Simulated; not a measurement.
# CH7InMgSi at 2 levels of theory: results, times and hardware

CH7InMgSi has 11 atoms, and is taken here as neutral and with spin multiplicity 1. A run at the r²SCAN-D4/def2-SVP level (111 basis functions) finished in 2.7 s, on 2 threads of an Arm Neoverse V1. Every run below took under ten seconds.

Neighbour distances include: Mg–In 3.27 Å, Mg–Si 3.10 Å, Si–C 1.87 Å, Mg–C 2.09 Å. No bond of normal length joins CH6InMgSi and H, which come within 2.17 Å. Single points, run with an electronic-structure code. Each one ran with 2 threads of an Arm Neoverse V1.
- r²SCAN-D4 (def2-SVP, 111 functions; no search from other starts; core potential): 2.7 s; energy −721.78873 hartree
- HF (STO-3G, 57 functions): 0.48 s; energy −6206.93858 hartree

No ratio is drawn from the two times, since the runs differ in settings.

The r²SCAN-D4/def2-SVP run was launched with `dft run input.yaml --threads 2 --pin off --max-ram 4350MiB --events-out events.jsonl --progress --plain --runs-dir runs`.

Times are wall-clock times, each measured once on a host shared with other jobs, which makes it rough. The times of the program are those of a development build of December 2026. Unless noted, its times include a search for a lower state from other starts. Results belong to these settings; their convergence is not shown here.
